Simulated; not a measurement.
# C3H4Ca at 2 levels of theory: results, times and hardware

C3H4Ca has 8 atoms, and is taken here as neutral and with spin multiplicity 1. A run at the r²SCAN-D4/def2-SVP level (86 basis functions) took 2.7 s, on 2 threads of an Intel Xeon at 2.5 GHz (Skylake/Cascade Lake). Every run below took under ten seconds.

Neighbour distances: Ca–C 2.28 to 2.63 Å, C–C 1.28 to 1.32 Å, Ca–H 1.77 Å, C–H 1.08 Å. Single points, computed with an electronic-structure code. Hardware for each run: 2 threads of an Intel Xeon at 2.5 GHz (Skylake/Cascade Lake).

| Method | Basis | Energy (hartree) | HOMO–LUMO gap (eV) | Wall time | Notes |
| --- | --- | --- | --- | --- | --- |
| r²SCAN-D4 | def2-SVP (86 functions) | −793.92814 | 3.29 | 2.7 s | no search from other starts |
| HF | STO-3G (32 functions) | −784.29824 | – | 0.41 s |  |

No ratio is drawn from the two times, since the runs differ in settings.

The r²SCAN-D4/def2-SVP run was launched with `dft run input.yaml --threads 2 --pin off --max-ram 4350MiB --events-out events.jsonl --progress --plain --runs-dir runs`.

Each time is the wall time of a single run on a shared host, where other jobs can slow it. The times of the program are those of a development build of December 2026. Unless noted, its times include a search for a lower state from other starts. Results belong to these settings; their convergence is not shown here.
